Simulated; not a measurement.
# The cost of calculations on Si32N31O16

The system is a supercell of composition Si32N31O16 with a charge of +3 per cell. A run at the HSE06 level (79 atoms, 1×1×1 k mesh) finished in 6.7 s, on one NVIDIA H100 GPU and 4 threads of an AMD EPYC 7R13 (Zen 3). Every run below took under ten seconds.

Cell: 79 atoms, edges of 10.489, 10.489 and 9.730 Å, angles of 90°, 90° and 63.5°, 12.12 Å³ per atom. Single points with forces, run with an electronic-structure code. Settings: plane waves to 420 eV with PAW (an earlier set); no spin polarisation. Hardware for each run: one NVIDIA H100 GPU and 4 threads of an AMD EPYC 7R13 (Zen 3).
- PBEsol (1×1×1 shifted mesh): 2.4 s; gap 2.12 eV, largest force 0.046 eV/Å
- HSE06 (1×1×1 mesh): 6.7 s; gap 3.36 eV, largest force 0.470 eV/Å

No cost ratio is given, since the runs differ in settings.

Each time is the wall time of a single run on a shared host, where other jobs can slow it. Other jobs may have used the GPU too. The program was a development build of December 2026, and later builds may differ in speed. Gaps lie between the cell's highest filled and lowest empty level on the k mesh. Results belong to these settings; their convergence is not shown here.
